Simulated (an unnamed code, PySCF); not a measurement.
# Timings for C4HF5: LDA, CCSD(T) and more

C4HF5 (SMILES FC=C(F)C(F)=C(F)F) has 10 atoms, and is taken here as neutral and with spin multiplicity 1. A run at the CCSD(T)/def2-SVP level (131 basis functions) took 36 s in the unnamed code, on 4 threads of an Arm Neoverse V1.

Neighbour distances: C–F 1.30 to 1.34 Å, C–C 1.33 to 1.45 Å, C–H 1.08 Å. Single points, run with the unnamed code. Each one ran with 4 threads of an Arm Neoverse V1.

| Method | Basis | Energy (hartree) | Correlation energy (hartree) | HOMO–LUMO gap (eV) | Dipole (D) | Wall time | Notes |
| --- | --- | --- | --- | --- | --- | --- | --- |
| LDA | def2-TZVPP (293 functions) | −647.91397 | – | 4.04 | – | 1.6 s |  |
| revPBE-D4 | def2-TZVPP (293 functions) | −652.25501 | – | 4.12 | – | 2.6 s |  |
| B97M-V | def2-TZVPP (293 functions) | −652.26256 | – | 4.62 | – | 14 s |  |
| r²SCAN-D4 | def2-TZVPP (293 functions) | −652.15103 | – | 4.47 | 1.23 | 7.0 s | also forces |
| BHLYP-D4 | def2-TZVPP (293 functions) | −652.16522 | – | 8.50 | – | 4.8 s |  |
| HSE06-D4 | def2-TZVPP (293 functions) | −651.76298 | – | 5.50 | – | 5.5 s |  |
| PBE0-D4 | def2-TZVPP (293 functions) | −651.79070 | – | 6.28 | – | 4.8 s |  |
| PBE-QIDH | def2-TZVPP (293 functions) | −651.68779 | – | – | – | 12 s | 9 frozen orbitals |
| MP2 | def2-TZVPP (293 functions) | −651.26928 | −1.83935 | – | – | 8.0 s | 9 frozen orbitals |
| RPA@PBE | def2-TZVPP (293 functions) | −652.09050 | −2.77427 | – | – | 11 s | 9 frozen orbitals |
| CCSD(T) | def2-SVP (131 functions) | −650.11122 | −1.48423 | – | – | 36 s | 9 frozen orbitals |

At the same numerical settings on the same kind of machine, PBE-QIDH/def2-TZVPP took about 7.3 times as long as LDA/def2-TZVPP, MP2/def2-TZVPP about 4.9 times and RPA@PBE/def2-TZVPP about 6.4 times. No ratio to LDA/def2-TZVPP is drawn for r²SCAN-D4/def2-TZVPP or CCSD(T)/def2-SVP, since the runs differ in settings.

Another geometry was used too. Neighbour distances: C–F 1.30 to 1.33 Å, C–C 1.34 to 1.45 Å, C–H 1.09 Å. NMR calculations, computed with PySCF 2.14.0 (with in-house routines). Settings: pcSseg-1 (158 functions); density fitting. Each one ran with 1 thread of an Arm Neoverse V2.

| Method | Mean C shielding (ppm) | Mean H shielding (ppm) | HOMO–LUMO gap (eV) |
| --- | --- | --- | --- |
| BP86 | 35.5 | 24.48 | 3.84 |
| PBE0 | 40.1 | 24.48 | 5.87 |

The CCSD(T)/def2-SVP run was launched with `dft run in.yaml --threads 4 --pin off --events-out ev --progress --plain --max-ram 11315MiB`.

Times are wall-clock times, each measured once on a shared host, where other jobs can slow it. The unnamed code was a development build of December 2026, and later builds may differ in speed. Unless noted, its times include a search for a lower state from other starts. Results belong to these settings; their convergence is not shown here.
